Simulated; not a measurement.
# C3H5B at 8 levels of theory: results, times and hardware

C3H5B has 9 atoms, and is taken here with a charge of +1 and with spin multiplicity 2. A run at the CCSD(T)/def2-TZVPP level (194 basis functions) needed 5.5 min, on 2 threads of an Intel Xeon Platinum 8581C (Emerald Rapids).

Neighbour distances: C–C 1.20 to 1.45 Å, B–C 1.56 Å, C–H 1.06 to 1.10 Å, B–H 1.19 to 1.20 Å. Single points, computed with an electronic-structure code. Settings: unrestricted. Each run used 2 threads of an Intel Xeon Platinum 8581C (Emerald Rapids).

| Method | Basis | Energy (hartree) | Correlation energy (hartree) | Wall time | Notes |
| --- | --- | --- | --- | --- | --- |
| PBE-D4 | def2-TZVPP (194 functions) | −141.56396 | – | 3.9 s |  |
| r²SCAN-D4 | def2-TZVPP (194 functions) | −141.67579 | – | 6.5 s |  |
| B3LYP-D4 | def2-TZVPP (194 functions) | −141.78614 | – | 6.5 s |  |
| PBE0-D4 | def2-TZVPP (194 functions) | −141.58147 | – | 6.5 s |  |
| ωB97M-V | def2-TZVPP (194 functions) | −141.69086 | – | 17 s |  |
| B2PLYP | def2-TZVPP (194 functions) | −141.62777 | – | 12 s | 4 frozen orbitals |
| MP2 | def2-QZVPP (378 functions) | −141.39338 | −0.54364 | 53 s | 4 frozen orbitals |
| CCSD(T) | def2-TZVPP (194 functions) | −141.42315 | −0.57983 | 5.5 min | 4 frozen orbitals |

No ratio to PBE-D4/def2-TZVPP is drawn for the higher levels, because of different settings or searches for a lower state.

The CCSD(T)/def2-TZVPP run was launched with `dft run in.yaml --threads 2 --pin off --events-out ev --progress --plain --max-ram 4352MiB`.

Times are wall-clock times, each measured once on a host shared with other jobs, which makes it rough. The times of the program are those of a development build of December 2026. Unless noted, its times include a search for a lower state from other starts. Results belong to these settings; their convergence is not shown here.
